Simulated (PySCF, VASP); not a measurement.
# What G₀W₀@PBE0 cost for GeS

The system is GeS in a periodic box. A run at the G₀W₀@PBE0 level (2 atoms, 1×1×1 k mesh) took 8.2 s in PySCF, on 2 threads of an Intel Xeon at 2.7 GHz, building on an earlier run.

Cell: 2 atoms, edges of 9.000, 9.000 and 12.000 Å, angles of 90°. Single points, computed with PySCF 2.14.0. Settings: Gaussian basis def2-svp (all-electron); a 1×1×1 k mesh; no spin polarisation; integrals read from an earlier run. Hardware for each run: 2 threads of an Intel Xeon at 2.7 GHz.

| Method | Gap (eV) | Correlation energy (eV/atom) | Wall time | Notes |
| --- | --- | --- | --- | --- |
| RPA@PBE | – | −6.630 | 12 s | 14 frozen bands; time includes a second solve with a finite-size correction |
| G₀W₀@PBE0 | 9.71 | – | 8.2 s | 14 frozen bands |

No cost ratio is given, because of a start from an earlier run. The 9.71 eV of G₀W₀@PBE0 is a quasiparticle gap; its starting point has 5.67 eV.

The starting cell is the same as above. Relaxation of the atoms, run with VASP 6.6.1. Settings: plane waves to 500 eV with PAW (Ge_d, S); a 1×1×1 k mesh; no spin polarisation. PBE result: gap 3.70 eV.

The G₀W₀@PBE0 run was launched with `OMP_NUM_THREADS=2 python -u run.py > log`.

Each time is the wall time of a single run on a shared host, where other jobs can slow it. Gaps lie between the cell's highest filled and lowest empty level on the k mesh. Results belong to these settings; their convergence is not shown here.
